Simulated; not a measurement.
C2H8S2Sn: results and run times by method

C2H8S2Sn (SMILES [CH3][Sn]([CH3])([SH])[SH]) has 13 atoms, and is taken here as neutral and with spin multiplicity 1. A run at the CCSD(T)/def2-TZVPP level (308 basis functions) took 4.8 s, on one NVIDIA H100 GPU and 2 threads of an AMD EPYC 7R13 (Zen 3). Every run below took under ten seconds.

Neighbour distances: Sn–S 2.41 Å, Sn–C 2.13 Å, S–H 1.34 Å, C–H 1.09 Å. Single points, run with an electronic-structure code. Settings: core potential. Each one ran with one NVIDIA H100 GPU and 2 threads of an AMD EPYC 7R13 (Zen 3).

Method     Basis                       Energy (hartree)  Correlation energy (hartree)  HOMO–LUMO gap (eV)  Dipole (D)  Wall time  Notes
PBE-D4     def2-TZVPP (308 functions)  −1091.38324       –                             4.46                1.81        2.1 s      also forces
r²SCAN-D4  def2-TZVPP (308 functions)  −1091.81725       –                             4.98                1.87        2.4 s      also forces
PBE0-D4    def2-TZVPP (308 functions)  −1091.47582       –                             6.58                –           1.8 s
ωB97M-V    def2-TZVPP (308 functions)  −1091.68935       –                             10.61               1.83        3.6 s      also forces
ωB97X-V    def2-TZVPP (308 functions)  −1091.67748       –                             10.98               –           2.6 s
B2PLYP     def2-TZVPP (308 functions)  −1091.29292       –                             –                   –           2.5 s      16 frozen orbitals
MP2        def2-QZVPP (576 functions)  −1090.27405       −1.31457                      –                   –           3.7 s      16 frozen orbitals
CCSD(T)    def2-TZVPP (308 functions)  −1090.07533       −1.14426                      –                   –           4.8 s      16 frozen orbitals

No ratio to PBE-D4/def2-TZVPP is drawn for the higher levels, because of different settings or a GPU on a shared host.

The CCSD(T)/def2-TZVPP run was launched with:
    dft run in.yaml --threads 2 --pin off --events-out ev --progress --plain --max-ram 22528MiB --backend cuda --devices 0, --max-vram 18GiB

Times are wall-clock times, each measured once on a host shared with other jobs, which makes it rough. Other jobs may have used the GPU too. The program was a development build of December 2026, and later builds may differ in speed. Unless noted, its times include a search for a lower state from other starts. Results belong to these settings; their convergence is not shown here.
